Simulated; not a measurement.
# What PBE and CCSD(T) cost for B7NH8

B7NH8 has 16 atoms, and is taken here with a charge of −2 and with spin multiplicity 1. A run at the CCSD(T)/def2-SVPD level (224 basis functions) needed 4.4 min, on 4 threads of an Intel Xeon at 2.7 GHz, building on an earlier run. Every run below took under five minutes.

Neighbour distances: B–N 1.54 Å, B–B 1.67 to 1.85 Å, N–H 1.03 Å, B–H 1.23 Å. Single points, run with an electronic-structure code. Settings: no search from other starts.

| Method | Basis | Energy (hartree) | Correlation energy (hartree) | HOMO–LUMO gap (eV) | Wall time | Hardware | Notes |
| --- | --- | --- | --- | --- | --- | --- | --- |
| PBE-D4 | def2-TZVPD (368 functions) | −233.29128 | – | 2.08 | 8.0 s | 4 threads, Arm Neoverse V1 | started from an earlier run; also forces |
| B97M-V | def2-TZVPD (368 functions) | −233.73036 | – | 2.32 | 24 s | 4 threads, Arm Neoverse V1 | started from an earlier run |
| r²SCAN-D4 | def2-TZVPD (368 functions) | −233.48755 | – | 2.72 | 11 s | 4 threads, Arm Neoverse V1 | started from an earlier run |
| HF | 6-31G (88 functions) | −231.66270 | – | 12.57 | 1.3 s | 4 threads, Intel Xeon at 2.7 GHz |  |
| B3LYP-D4 | 6-31G (88 functions) | −233.47736 | – | 6.26 | 2.5 s | 4 threads, Intel Xeon at 2.7 GHz |  |
| HSE06-D4 | def2-TZVPD (368 functions) | −233.32101 | – | 2.82 | 13 s | 4 threads, Arm Neoverse V1 | started from an earlier run |
| PBE0-D4 | def2-TZVPD (368 functions) | −233.34004 | – | 3.46 | 13 s | 4 threads, Arm Neoverse V1 | started from an earlier run |
| PBE-QIDH | def2-TZVPD (368 functions) | −233.27889 | – | – | 24 s | 4 threads, Arm Neoverse V1 | 8 frozen orbitals; started from an earlier run |
| MP2 | def2-TZVPD (368 functions) | −232.91578 | −1.04525 | – | 17 s | 4 threads, Arm Neoverse V1 | 8 frozen orbitals; started from an earlier run |
| RPA@PBE | def2-TZVPD (368 functions) | −233.51139 | −1.69769 | – | 22 s | 4 threads, Arm Neoverse V1 | 8 frozen orbitals; started from an earlier run |
| CCSD(T) | def2-SVPD (224 functions) | −232.65179 | −1.00981 | – | 4.4 min | 4 threads, Intel Xeon at 2.7 GHz | 8 frozen orbitals; started from an earlier run |

With matching settings and hardware, B3LYP-D4/6-31G took about 1.9 times as long as HF/6-31G. No ratio to HF/6-31G is drawn for the other higher levels, since the runs differ in hardware or settings. The highest filled level lies above zero in at least one run, where the extra charge is then held only by the finite basis.

The CCSD(T)/def2-SVPD run was launched with `dft run in.yaml --threads 4 --pin off --events-out ev --progress --plain --max-ram 4787MiB`.

Times are wall-clock times, each measured once on a host shared with other jobs, which makes it rough. The times of the program are those of a development build of December 2026. The results hold for the settings shown, and need not be converged.
